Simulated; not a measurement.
# What HF and r²SCAN cost for SnSiNH7F

SnSiNH7F has 11 atoms, and is taken here with a charge of +1 and with spin multiplicity 1. A run at the r²SCAN-D4/def2-SVP level (107 basis functions) took 2.3 s, on 2 threads of an Arm Neoverse V1. Every run below took under ten seconds.

Neighbour distances include: Sn–N 2.41 Å, Si–F 1.71 Å, Sn–H 1.84 Å, Si–H 1.45 Å. No bond of normal length joins SiH3F and SnNH4, which come within 2.50 Å. Single points, computed with an electronic-structure code. Each run used 2 threads of an Arm Neoverse V1.
- r²SCAN-D4 (def2-SVP, 107 functions; no search from other starts; core potential): 2.3 s; energy −662.17388 hartree
- HF (STO-3G, 53 functions): 0.48 s; energy −6404.62763 hartree

No ratio is drawn from the two times, since the runs differ in settings.

The r²SCAN-D4/def2-SVP run was launched with `dft run input.yaml --threads 2 --pin off --max-ram 4350MiB --events-out events.jsonl --progress --plain --runs-dir runs`.

Times are wall-clock times, each measured once on a shared host, where other jobs can slow it. The times of the program are those of a development build of December 2026. Unless noted, its times include a search for a lower state from other starts. Results belong to these settings; their convergence is not shown here.
